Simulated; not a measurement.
# What PBE and CCSD(T) cost for CH9BOSi

CH9BOSi has 13 atoms, and is taken here as neutral and with spin multiplicity 1. A run at the CCSD(T)/def2-TZVPP level (261 basis functions) needed 3.2 min, on 4 threads of an Arm Neoverse N1. Every run below took under five minutes.

Neighbour distances include: Si–O 1.70 Å, B–O 1.68 Å, B–C 1.59 Å, Si–H 1.47 to 1.49 Å. The geometry need not be a minimum. Single points, computed with an electronic-structure code. Each run used 4 threads of an Arm Neoverse N1.

| Method | Basis | Energy (hartree) | Correlation energy (hartree) | HOMO–LUMO gap (eV) | Wall time | Notes |
| --- | --- | --- | --- | --- | --- | --- |
| BLYP-D4 | def2-TZVPP (261 functions) | −433.11857 | – | – | 3.4 s |  |
| PBE-D4 | def2-TZVPP (261 functions) | −432.82893 | – | – | 3.2 s |  |
| B97M-V | def2-TZVPP (261 functions) | −433.08633 | – | – | 14 s |  |
| r²SCAN-D4 | def2-TZVPP (261 functions) | −433.06262 | – | – | 6.5 s |  |
| HF | STO-3G (33 functions) | −426.49430 | – | – | 0.15 s |  |
| B3LYP-D4 | def2-TZVPP (261 functions) | −433.22471 | – | – | 4.0 s |  |
| PBE0-D4 | def2-TZVPP (261 functions) | −432.88121 | – | 7.23 | 4.4 s |  |
| ωB97M-V | def2-TZVPP (261 functions) | −433.07037 | – | – | 13 s |  |
| PBE-QIDH | def2-TZVPP (261 functions) | −432.77602 | – | – | 8.5 s | 8 frozen orbitals |
| MP2 | def2-QZVPP (511 functions) | −432.42416 | −0.73196 | – | 36 s | 8 frozen orbitals |
| RPA@PBE | def2-TZVPP (261 functions) | −432.82303 | −1.19743 | – | 8.5 s | 8 frozen orbitals |
| CCSD(T) | def2-TZVPP (261 functions) | −432.43804 | −0.76240 | – | 3.2 min | 8 frozen orbitals |

With matching settings and hardware, PBE-QIDH/def2-TZVPP took about 2.7 times as long as PBE-D4/def2-TZVPP, RPA@PBE/def2-TZVPP about 2.7 times and CCSD(T)/def2-TZVPP about 60 times. No ratio to PBE-D4/def2-TZVPP is drawn for MP2/def2-QZVPP, since the runs differ in settings.

The CCSD(T)/def2-TZVPP run was launched with `dft run in.yaml --threads 4 --pin off --events-out ev --progress --plain --max-ram 9574MiB`.

Each time is the wall time of a single run on a host shared with other jobs, which makes it rough. The program was a development build of December 2026, and later builds may differ in speed. Unless noted, its times include a search for a lower state from other starts. Results belong to these settings; their convergence is not shown here.
